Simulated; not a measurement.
C2H9Si2 at 2 levels of theory: results, times and hardware

C2H9Si2 (SMILES [SiH2]CC[SiH3]) has 13 atoms, and is taken here as neutral and with spin multiplicity 2. A run at the r²SCAN-D4/def2-SVP level (109 basis functions) needed 6.3 s, on 2 threads of an Arm Neoverse N1. Every run below took under ten seconds.

Neighbour distances: Si–C 1.90 Å, C–C 1.53 Å, Si–H 1.46 to 1.47 Å, C–H 1.09 to 1.10 Å. Single points, computed with an electronic-structure code. Settings: unrestricted. Each one ran with 2 threads of an Arm Neoverse N1.

Method     Basis                     Energy (hartree)  Wall time  Notes
r²SCAN-D4  def2-SVP (109 functions)  −660.20260        6.3 s      no search from other starts
HF         STO-3G (37 functions)     −651.21895        0.34 s

No ratio is drawn from the two times, since the runs differ in settings.

The r²SCAN-D4/def2-SVP run was launched with:
    dft run input.yaml --threads 2 --pin off --max-ram 4350MiB --events-out events.jsonl --progress --plain --runs-dir runs

Each time is the wall time of a single run on a shared host, where other jobs can slow it. The program was a development build of December 2026, and later builds may differ in speed. Unless noted, its times include a search for a lower state from other starts. Results belong to these settings; their convergence is not shown here.
